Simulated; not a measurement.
C2H10BNSi: results and run times by method

C2H10BNSi (SMILES CBNC[SiH3]) has 15 atoms, and is taken here as neutral and with spin multiplicity 1. A run at the CCSD(T)/def2-TZVPP level (306 basis functions) needed 3.5 min, on 4 threads of an Intel Xeon 6975P-C (Granite Rapids).

Neighbour distances include: Si–C 1.89 Å, C–N 1.45 Å, B–N 1.39 Å, B–C 1.57 Å. Single points, run with an electronic-structure code. Each run used 4 threads of an Intel Xeon 6975P-C (Granite Rapids).

Method     Basis                       Energy (hartree)  Correlation energy (hartree)  HOMO–LUMO gap (eV)  Dipole (D)  Wall time  Notes
PBE-D4     def2-TZVPP (306 functions)  −451.05220        –                             5.68                1.26        2.1 s      also forces
r²SCAN-D4  def2-TZVPP (306 functions)  −451.30106        –                             6.25                1.22        3.2 s      also forces
B3LYP-D4   def2-TZVPP (306 functions)  −451.48470        –                             7.36                1.22        4.2 s      also forces
PBE0-D4    def2-TZVPP (306 functions)  −451.11064        –                             7.80                –           2.3 s
ωB97X-V    def2-TZVPP (306 functions)  −451.33884        –                             12.05               –           6.0 s
B2PLYP     def2-TZVPP (306 functions)  −451.15558        –                             –                   –           4.4 s      9 frozen orbitals
MP2        def2-QZVPP (598 functions)  −450.59920        −0.84890                      –                   –           23 s       9 frozen orbitals
CCSD(T)    def2-TZVPP (306 functions)  −450.62504        −0.89162                      –                   –           3.5 min    9 frozen orbitals

At the same numerical settings on the same kind of machine, r²SCAN-D4/def2-TZVPP took about 1.6 times as long as PBE-D4/def2-TZVPP, and B3LYP-D4/def2-TZVPP about 2.0 times. No ratio to PBE-D4/def2-TZVPP is drawn for the other higher levels, since the runs differ in settings.

The CCSD(T)/def2-TZVPP run was launched with:
    dft run in.yaml --threads 4 --pin off --events-out ev --progress --plain --max-ram 10444MiB

Each time is the wall time of a single run on a host shared with other jobs, which makes it rough. The times of the program are those of a development build of December 2026. Unless noted, its times include a search for a lower state from other starts. The results hold for the settings shown, and need not be converged.
